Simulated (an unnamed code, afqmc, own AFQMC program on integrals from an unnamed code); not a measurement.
# What PBE and CCSD(T) cost for AlSiH

AlSiH has 3 atoms, and is taken here as neutral and with spin multiplicity 1. A run at the CCSD(T)/def2-QZVPP level (170 basis functions) took 18 s in the unnamed code, on 1 thread of an Arm Neoverse V1.

Neighbour distances: Al–Si 2.35 Å, Al–H 1.59 Å. The geometry need not be a minimum. Single points, run with the unnamed code.

| Method | Basis | Energy (hartree) | Correlation energy (hartree) | Wall time | Hardware | Notes |
| --- | --- | --- | --- | --- | --- | --- |
| PBE | cc-pVTZ (82 functions) | −532.14797 | – | 21 s | 1 thread, Arm Neoverse N1 | unrestricted |
| revPBE | cc-pVTZ (82 functions) | −532.32629 | – | 22 s | 1 thread, Arm Neoverse N1 | unrestricted |
| r²SCAN | cc-pVTZ (82 functions) | −532.37857 | – | 52 s | 1 thread, Arm Neoverse N1 | unrestricted |
| HF | cc-pVTZ (82 functions) | −531.35848 | – | 6.5 s | 1 thread, Arm Neoverse N1 | unrestricted |
| B3LYP | cc-pVTZ (82 functions) | −532.47308 | – | 15 s | 1 thread, Arm Neoverse N1 | unrestricted |
| PBE0 | cc-pVTZ (82 functions) | −532.19487 | – | 19 s | 1 thread, Arm Neoverse N1 | unrestricted |
| ωB97M-V | cc-pVTZ (82 functions) | −532.38453 | – | 40 s | 1 thread, Arm Neoverse N1 | unrestricted |
| B2PLYP | cc-pVTZ (82 functions) | −532.19067 | – | 17 s | 1 thread, Arm Neoverse N1 | 10 frozen orbitals; unrestricted |
| MP2 | def2-TZVP (80 functions) | −531.46720 | −0.15347 | 2.8 s | 1 thread, Arm Neoverse V1 | 10 frozen orbitals; no search from other starts; also forces |
| RPA@PBE | cc-pVTZ (82 functions) | −531.65400 | −0.31706 | 29 s | 1 thread, Arm Neoverse N1 | 10 frozen orbitals; unrestricted |
| SC-NEVPT2(2,4) | STO-3G (19 functions) | −525.04459 | – | 0.84 s | 1 thread, Arm Neoverse N1 | also forces |
| CCSD(T) | cc-pVTZ (82 functions) | −531.52615 | −0.20332 | 3.8 s | 1 thread, Arm Neoverse N1 | 10 frozen orbitals |
| CCSD(T) | def2-QZVPP (170 functions) | −531.54111 | −0.21221 | 18 s | 1 thread, Arm Neoverse V1 | 10 frozen orbitals |
| full CI | cc-pVDZ (41 functions) | −531.48578 | – | 27 s | 1 × NVIDIA H100 + 2 threads, AMD EPYC 7R13 (Zen 3) | 10 frozen orbitals |

No ratio to PBE/cc-pVTZ is drawn for the higher levels, because of different hardware or settings or searches for a lower state. ⟨S²⟩ of the unrestricted determinant reaches 1.03, against 0.00 for a pure spin state.

The geometry is the same as above. Single points, run with afqmc (an in-house AFQMC program). Settings: 8 correlated electrons; integrals made beforehand.

| Method | Basis | Energy (hartree) | Hardware | Notes |
| --- | --- | --- | --- | --- |
| AFQMC/CISD | 6-31G (28 functions) | −531.34833 | 1 × NVIDIA H100 + 2 threads, AMD EPYC 7R13 (Zen 3) | phaseless, with the CISD trial state; statistical error 0.15 millihartree |
| AFQMC/CISD | cc-pVDZ (41 functions) | −531.47996 | 1 thread, Arm Neoverse V2 | phaseless, with the CISD trial state; statistical error 0.33 millihartree |

Another geometry was used too. Neighbour distances: Al–H 1.59 Å. No bond of normal length joins Si and AlH, which come within 8.03 Å. The geometry need not be a minimum. Single points, run with the unnamed code. Settings: 6-31G (28 functions).

| Method | Energy (hartree) | Correlation energy (hartree) | Wall time | Hardware | Notes |
| --- | --- | --- | --- | --- | --- |
| PBE | −531.99059 | – | 9.5 s | 1 thread, Arm Neoverse V1 | unrestricted |
| CCSDT(Q) | −531.28373 | −0.08944 | 1.5 s | 1 thread, Arm Neoverse V1 | 10 frozen orbitals |
| CCSDT(Q) | −531.28373 | −0.08944 | 15 s | 1 × NVIDIA H100 + 1 thread, AMD EPYC 7R13 (Zen 3) | 10 frozen orbitals |

No ratio to PBE is drawn for CCSDT(Q) (CPU) or CCSDT(Q) (GPU), since the runs differ in hardware or settings. ⟨S²⟩ of the unrestricted determinant reaches 1.00, against 0.00 for a pure spin state.

The CCSD(T)/def2-QZVPP run was launched with `dft run in.yaml --threads 1 --pin off --events-out ev --progress --plain --max-ram 2393MiB`.

Each time is the wall time of a single run on a host shared with other jobs, which makes it rough. Other jobs may have used the GPU too. The times of the unnamed code are those of a development build of December 2026. Unless noted, its times include a search for a lower state from other starts. The results hold for the settings shown, and need not be converged.
